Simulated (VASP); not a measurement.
LiGaO: results and run times by method

The system is a crystal of composition LiGaO. A run at the HSE06 level (3 atoms, 6×6×6 k mesh) needed 62 min in VASP, with 1 MPI rank on an Intel Xeon.

Cell: 3 atoms, space group P4/mmm, edges of 3.576, 3.576 and 3.172 Å, angles of 90°, 13.52 Å³ per atom. Single points with forces and stress, computed with VASP 6.6.1. Settings: a 6×6×6 k mesh; no spin polarisation.

Method  Basis                         Gap (eV)  Pressure (GPa)  Wall time  Hardware                                               Notes
PBE     PAW (Ga_d, Li_sv, O), 520 eV  0.02      –               45 s       1 MPI rank, Intel Xeon Platinum 8259CL (Cascade Lake)  also fields on a grid
HSE06   PAW (Ga_d, Li_sv, O), 650 eV  0.57      9.2             62 min     1 MPI rank, Intel Xeon

No ratio is drawn from the two times, since the runs differ in hardware and settings. The time of HSE06 includes a first step with PBE, which took 23 s.

Each step of the HSE06 run was launched with:
    mpirun -np 1 vasp_std > vasp.out

Times are wall-clock times, each measured once on a shared host, where other jobs can slow it. Gaps are read on the k mesh, which can miss the band edges. Results belong to these settings; their convergence is not shown here.
